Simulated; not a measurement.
# What PBE and r²SCAN cost for CuCHSO5

The system is a periodic cell of composition CuCHSO5. A run at the r²SCAN level (36 atoms, 3×5×2 k mesh) finished in 1.8 min, on 1 thread of an Intel Xeon 6975P-C (Granite Rapids). Every run below took under five minutes.

Cell: 36 atoms, space group P2_1/c, edges of 8.590, 4.898 and 12.027 Å, angles of 90°, 95.2° and 90°, 14.00 Å³ per atom. Single points with forces, stress, populations and field gradients, computed with an electronic-structure code. Settings: a 3×5×2 k mesh; no spin polarisation. Each run used 1 thread of an Intel Xeon 6975P-C (Granite Rapids).
- PBE (plane waves to 420 eV with PAW): 57 s; gap 3.48 eV, pressure 1.1 GPa, largest force 0.008 eV/Å
- r²SCAN (plane waves to 500 eV with PAW; also fields on a grid): 1.8 min; gap 3.84 eV, pressure −3.1 GPa, largest force 0.928 eV/Å

No cost ratio is given, since the runs differ in settings.

The r²SCAN run was launched with `dft run input.yaml --threads 1 --pin off --max-ram 3072MiB --backend cpu --events-out ev --progress --plain --runs-dir out`.

Each time is the wall time of a single run on a shared host, where other jobs can slow it. The times of the program are those of a development build of December 2026. Gaps are read on the k mesh, which can miss the band edges. Results belong to these settings; their convergence is not shown here.
